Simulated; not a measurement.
How long does HSE06 take for W31S64?

The system is a supercell of composition W31S64 with a charge of −4 per cell. A run at the HSE06 level (95 atoms, 1×1×1 shifted k mesh) needed 36 s, on one NVIDIA H100 GPU and 4 threads of an AMD EPYC 7R13 (Zen 3), building on an earlier run. Every run below took under a minute.

Cell: 95 atoms, edges of 12.508, 12.508 and 12.165 Å, angles of 90°, 90° and 120°, 17.35 Å³ per atom. Single points with forces, computed with an electronic-structure code. Settings: no spin polarisation. Hardware for each run: one NVIDIA H100 GPU and 4 threads of an AMD EPYC 7R13 (Zen 3).

Method  Basis                         k mesh         Gap (eV)  Largest force (eV/Å)  Wall time  Notes
PBE     PAW (an earlier set), 420 eV  2×2×2 shifted  0.25      0.077                 14 s       started from an earlier run; also populations and analysis of states
r²SCAN  PAW (an earlier set), 500 eV  1×1×1 shifted  0.30      0.301                 4.9 s
HSE06   PAW (an earlier set), 420 eV  1×1×1 shifted  0.54      0.536                 36 s       started from an earlier run; also populations and analysis of states

No ratio to PBE is drawn for r²SCAN or HSE06, since the runs differ in settings.

Times are wall-clock times, each measured once on a shared host, where other jobs can slow it. Other jobs may have used the GPU too. The times of the program are those of a development build of December 2026. Gaps lie between the cell's highest filled and lowest empty level on the k mesh. Results belong to these settings; their convergence is not shown here.
